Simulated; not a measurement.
# Mn4TlN3: results and run times by method

The system is a crystal of composition Mn4TlN3. A run at the r²SCAN level (8 atoms, 8×8×8 k mesh) needed 5.5 min, on 1 thread of an Intel Xeon 6975P-C (Granite Rapids).

Cell: 8 atoms, space group I4/mmm, edges of 5.214 Å, angles of 107.3°, 107.3° and 114°, 13.57 Å³ per atom. Single points with forces, stress and populations, run with an electronic-structure code. Settings: spin-polarised. Each run used 1 thread of an Intel Xeon 6975P-C (Granite Rapids).
- PBE (plane waves to 420 eV with PAW; 6×6×6 mesh): 33 s; no gap, pressure 0.1 GPa, largest force 0.027 eV/Å
- r²SCAN (plane waves to 500 eV with PAW; 8×8×8 mesh; also bands on a path, DOS, Bader charges and fields on a grid): 5.5 min; no gap, pressure 10.4 GPa, largest force 0.798 eV/Å

No cost ratio is given, since the runs differ in settings.

The r²SCAN run was launched with `dft run input.yaml --threads 1 --pin off --max-ram 2560MiB --backend cpu --events-out ev --progress --plain --runs-dir out`.

Times are wall-clock times, each measured once on a host shared with other jobs, which makes it rough. The program was a development build of December 2026, and later builds may differ in speed. With spin, its times can include a search for a lower state. Some runs may not have reached the lowest state. The results hold for the settings shown, and need not be converged.
